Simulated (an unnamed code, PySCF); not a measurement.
# The cost of calculations on C4H7FO

C4H7FO (SMILES CC(=O)C(C)F) has 13 atoms, and is taken here as neutral and with spin multiplicity 1. A run at the CCSD(T)/def2-SVP level (119 basis functions) finished in 17 s in the unnamed code, on 2 threads of an Intel Xeon at 2.7 GHz.

Neighbour distances: C–F 1.39 Å, C–O 1.21 Å, C–C 1.51 to 1.53 Å, C–H 1.10 to 1.11 Å. Single points, computed with the unnamed code. Hardware for each run: 2 threads of an Intel Xeon at 2.7 GHz.

| Method | Basis | Energy (hartree) | Correlation energy (hartree) | Wall time | Notes |
| --- | --- | --- | --- | --- | --- |
| MP2 | def2-TZVPP (284 functions) | −331.13424 | −1.14953 | 8.4 s | 6 frozen orbitals |
| CCSD(T) | def2-SVP (119 functions) | −330.59045 | −0.99415 | 17 s | 6 frozen orbitals |

No ratio is drawn from the two times, since the runs differ in settings.

Another geometry was used too. Neighbour distances: C–F 1.38 Å, C–O 1.20 Å, C–C 1.50 to 1.53 Å, C–H 1.09 to 1.10 Å. NMR calculation with field gradients, run with PySCF 2.14.0 (with in-house routines). Settings: pcSseg-1 (137 functions); density fitting; PBE0. Result: mean C shielding 95.5 ppm, mean H shielding 29.36 ppm, HOMO–LUMO gap 6.78 eV.

Another geometry was used too. Neighbour distances: C–F 1.38 Å, C–O 1.20 Å, C–C 1.51 to 1.53 Å, C–H 1.09 to 1.10 Å. Single point, run with the unnamed code. Settings: def2-SVP (119 functions); no search from other starts. r²SCAN-D4 took 1.5 s on 2 threads of an Intel Xeon at 2.7 GHz. Result: energy −331.27011 hartree, HOMO–LUMO gap 4.55 eV.

The CCSD(T)/def2-SVP run was launched with `dft run input.yaml --threads 2 --pin off --max-ram 5220MiB --events-out events.jsonl --progress --plain --runs-dir runs`.

Times are wall-clock times, each measured once on a host shared with other jobs, which makes it rough. The unnamed code was a development build of December 2026, and later builds may differ in speed. Unless noted, its times include a search for a lower state from other starts. The results hold for the settings shown, and need not be converged.
